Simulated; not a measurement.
# What PBE and PBE0 cost for C35H30N2

C35H30N2 has 67 atoms, and is taken here with a charge of −1 and with spin multiplicity 2. A run at the PBE0-D4/def2-SVP level (668 basis functions) took 18 s, on one NVIDIA H100 GPU and 2 threads of an AMD EPYC 7R13 (Zen 3). Every run below took under a minute.

Neighbour distances: C–N 1.17 to 1.45 Å, C–C 1.36 to 1.45 Å, C–H 1.09 to 1.11 Å. Single points, run with an electronic-structure code. Settings: def2-SVP (668 functions); unrestricted; no search from other starts; density fitting. Each run used one NVIDIA H100 GPU and 2 threads of an AMD EPYC 7R13 (Zen 3).
- PBE-D4 (started from an earlier run): 13 s; energy −1458.49534 hartree
- PBE0-D4: 18 s; energy −1458.61333 hartree

No ratio is drawn from the two times, since the runs differ in settings.

The PBE0-D4 run was launched with `dft run in.yaml --threads 2 --pin off --events-out ev --progress --plain --max-ram 32768MiB --backend cuda --devices 0, --max-vram 18GiB`.

Each time is the wall time of a single run on a shared host, where other jobs can slow it. Other jobs may have used the GPU too. The program was a development build of December 2026, and later builds may differ in speed. The results hold for the settings shown, and need not be converged.
